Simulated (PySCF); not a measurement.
# C6H7O3: results and run times by method

C6H7O3 (SMILES CCOc1ccoc1[O-]) has 16 atoms, and is taken here with a charge of −1 and with spin multiplicity 1. An NMR calculation at the PBE0/pcSseg-1 level (188 basis functions) needed 36 s in PySCF, on 1 thread of an Arm Neoverse V1. Every run below took under five minutes.

Neighbour distances: C–O 1.24 to 1.41 Å, C–C 1.36 to 1.52 Å, C–H 1.07 to 1.11 Å. NMR calculations, computed with PySCF 2.14.0 (with in-house routines). Settings: density fitting. Hardware for each run: 1 thread of an Arm Neoverse V1.
- LDA (ANO-RCC-VDZP, 161 functions): 2.0 min; mean C shielding 93.7 ppm, mean H shielding 27.88 ppm, HOMO–LUMO gap 1.09 eV
- PBE0 (pcSseg-1, 188 functions; also field gradients, a triplet excitation and fields on a grid): 36 s; mean C shielding 89.7 ppm, mean H shielding 28.51 ppm, HOMO–LUMO gap 4.05 eV

No cost ratio is given, since the runs differ in settings.

Each time is the wall time of a single run on a shared host, where other jobs can slow it. Results belong to these settings; their convergence is not shown here.
